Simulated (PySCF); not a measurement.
C6H8OSi: results and run times by method

C6H8OSi (SMILES Oc1cccc([SiH3])c1) has 16 atoms, and is taken here as neutral and with spin multiplicity 1. An NMR calculation at the ωB97X-D/pcSseg-1 level (183 basis functions) needed 54 s in PySCF, on 1 thread of an Intel Xeon Platinum 8488C (Sapphire Rapids). Every run below took under a minute.

Neighbour distances include: Si–C 1.89 Å, C–O 1.36 Å, C–C 1.38 to 1.39 Å, Si–H 1.46 to 1.47 Å. NMR calculation, run with PySCF 2.14.0 (with in-house routines). Settings: pcSseg-1 (183 functions); density fitting; continuum solvent, tetrahydrofuran. ωB97X-D took 54 s on 1 thread of an Intel Xeon Platinum 8488C (Sapphire Rapids). Result: mean C shielding 50.1 ppm, mean H shielding 25.76 ppm, HOMO–LUMO gap 9.55 eV.

Another geometry was used too. Neighbour distances include: Si–C 1.88 Å, C–O 1.36 Å, C–C 1.39 to 1.41 Å, Si–H 1.45 Å. NMR calculation, computed with PySCF 2.14.0 (with in-house routines). Settings: cc-pVDZ (156 functions); density fitting. B97-D took 50 s on 1 thread of an Intel Xeon Platinum 8488C (Sapphire Rapids). Result: mean C shielding 69.8 ppm, mean H shielding 26.38 ppm, HOMO–LUMO gap 4.10 eV.

Each time is the wall time of a single run on a host shared with other jobs, which makes it rough. Results belong to these settings; their convergence is not shown here.
